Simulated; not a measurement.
What r²SCAN and PBE0 cost for ScSi2H7O3

ScSi2H7O3 has 13 atoms, and is taken here as neutral and with spin multiplicity 1. A geometry optimisation at the PBE0-D4/def2-TZVP level (254 basis functions) needed 3.9 min, on 8 threads of an Intel Xeon at 2.5 GHz. Every run below took under five minutes.

Neighbour distances include: Sc–Si 3.47 Å, Sc–O 1.79 to 1.86 Å, Si–O 1.61 Å, Si–H 1.47 Å. Single points, computed with an electronic-structure code. Each run used 2 threads of an Arm Neoverse V2.

Method     Basis                     Energy (hartree)  HOMO–LUMO gap (eV)  Wall time  Notes
r²SCAN-D4  def2-SVP (144 functions)  −1569.18597       4.90                3.6 s      no search from other starts
HF         STO-3G (58 functions)     −1549.34235       –                   0.34 s

No ratio is drawn from the two times, since the runs differ in settings.

Neighbour distances at the start include: Sc–Si 3.47 Å, Sc–O 1.79 to 1.86 Å, Si–O 1.61 Å, Si–H 1.47 to 1.48 Å. Geometry optimisation, run with an electronic-structure code. Settings: def2-TZVP (254 functions). PBE0-D4 took 3.9 min on 8 threads of an Intel Xeon at 2.5 GHz. Result: energy −1569.29455 hartree, dipole 1.90 D.

The PBE0-D4/def2-TZVP run was launched with:
    dft run in.yaml --threads 8 --pin off --events-out ev --progress --plain --max-ram 20889MiB

Each time is the wall time of a single run on a host shared with other jobs, which makes it rough. The times of the program are those of a development build of December 2026. Unless noted, its times include a search for a lower state from other starts. Results belong to these settings; their convergence is not shown here.
